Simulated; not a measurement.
# The cost of calculations on FeCo2Ge

The system is a crystal of composition FeCo2Ge. A relaxation of cell and atoms at the r²SCAN level (4 atoms, 14×14×14 k mesh) took 5.7 min, on 1 thread of an Arm Neoverse V1.

Starting cell: 4 atoms, space group Fm-3m, edges of 4.058 Å, angles of 60°, 11.81 Å³ per atom. Relaxations of cell and atoms, computed with an electronic-structure code. Further output: populations. Settings: a 14×14×14 k mesh; spin-polarised. Each one ran with 1 thread of an Arm Neoverse V1.

| Method | Basis | Relaxed volume (Å³/atom) | Gap (eV) | Net moment (μB) | Wall time |
| --- | --- | --- | --- | --- | --- |
| PBE-D3(BJ) | PAW, 420 eV | 11.45 | none | 5.55 | 2.9 min |
| r²SCAN | PAW, 500 eV | 11.59 | none | 6.00 | 5.7 min |

No cost ratio is given, since the runs differ in settings.

The r²SCAN run was launched with `dft run input.yaml --threads 1 --pin off --max-ram 2560MiB --backend cpu --events-out ev --progress --plain --runs-dir out`.

Each time is the wall time of a single run on a shared host, where other jobs can slow it. The times of the program are those of a development build of December 2026. With spin, its times can include a search for a lower state. Some runs may not have reached the lowest state. Results belong to these settings; their convergence is not shown here.
